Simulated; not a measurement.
# Timings for SiPH2: r²SCAN, CCSD(T) and more

SiPH2 (SMILES [Si]=[PH2+]) has 4 atoms, and is taken here with a charge of +1 and with spin multiplicity 3, which need not be its ground state. A run at the CCSD(T)/def2-TZVPP level (112 basis functions) needed 14 s, on 1 thread of an Intel Xeon Platinum 8488C (Sapphire Rapids).

Neighbour distances: Si–P 2.31 Å, P–H 1.40 Å. Single points, computed with an electronic-structure code. Settings: unrestricted. Each run used 1 thread of an Intel Xeon Platinum 8488C (Sapphire Rapids).

| Method | Basis | Energy (hartree) | Wall time | Notes |
| --- | --- | --- | --- | --- |
| r²SCAN-D4 | def2-SVP (46 functions) | −631.38272 | 2.2 s | no search from other starts |
| HF | STO-3G (20 functions) | −623.42244 | 0.16 s |  |

No ratio is drawn from the two times, since the runs differ in settings.

Another geometry was used too. Neighbour distances: Si–P 2.35 Å, P–H 1.41 Å. Single point, computed with an electronic-structure code. Settings: def2-TZVPP (112 functions); unrestricted. CCSD(T) (10 frozen orbitals) took 14 s on 1 thread of an Intel Xeon Platinum 8488C (Sapphire Rapids). Result: energy −630.74907 hartree, correlation energy −0.24219 hartree.

Another geometry was used too. Neighbour distances: Si–P 2.18 Å, P–H 1.46 Å. Single point, run with an electronic-structure code. Settings: def2-TZVPD (104 functions); unrestricted. PBE0 took 5.7 s on 1 thread of an Intel Xeon Platinum 8488C (Sapphire Rapids). Result: energy −631.38300 hartree.

The CCSD(T)/def2-TZVPP run was launched with `dft run input.yaml --threads 1 --pin off --max-ram 2610MiB --events-out events.jsonl --progress --plain --runs-dir runs`.

Times are wall-clock times, each measured once on a host shared with other jobs, which makes it rough. The program was a development build of December 2026, and later builds may differ in speed. Unless noted, its times include a search for a lower state from other starts. The results hold for the settings shown, and need not be converged.
